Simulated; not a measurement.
# How long does PBE0 take for Si2H2Cl2F?

Si2H2Cl2F (SMILES F[SiH2][Si+](Cl)Cl) has 7 atoms, and is taken here with a charge of +1 and with spin multiplicity 3, which need not be its ground state. A run at the PBE0/def2-TZVPD level (236 basis functions) took 87 s, on 1 thread of an Intel Xeon at 2.5 GHz (Skylake/Cascade Lake). Every run below took under five minutes.

Neighbour distances: Si–Cl 2.01 Å, Si–Si 2.42 Å, Si–F 1.62 Å, Si–H 1.49 Å. Single point, computed with an electronic-structure code. Settings: def2-TZVPD (236 functions); unrestricted. PBE0 took 87 s on 1 thread of an Intel Xeon at 2.5 GHz (Skylake/Cascade Lake). Result: energy −1599.59086 hartree.

Another geometry was used too. Neighbour distances: Si–Cl 1.96 to 1.97 Å, Si–Si 2.38 Å, Si–F 1.59 Å, Si–H 1.45 to 1.46 Å. Single point, run with an electronic-structure code. Settings: def2-SVP (96 functions); unrestricted; no search from other starts. r²SCAN-D4 took 8.7 s on 1 thread of an Intel Xeon at 2.5 GHz (Skylake/Cascade Lake). Result: energy −1599.42222 hartree.

The PBE0/def2-TZVPD run was launched with `dft run input.yaml --threads 1 --pin off --max-ram 2610MiB --events-out events.jsonl --progress --plain --runs-dir runs`.

Each time is the wall time of a single run on a host shared with other jobs, which makes it rough. The times of the program are those of a development build of December 2026. Unless noted, its times include a search for a lower state from other starts. The results hold for the settings shown, and need not be converged.
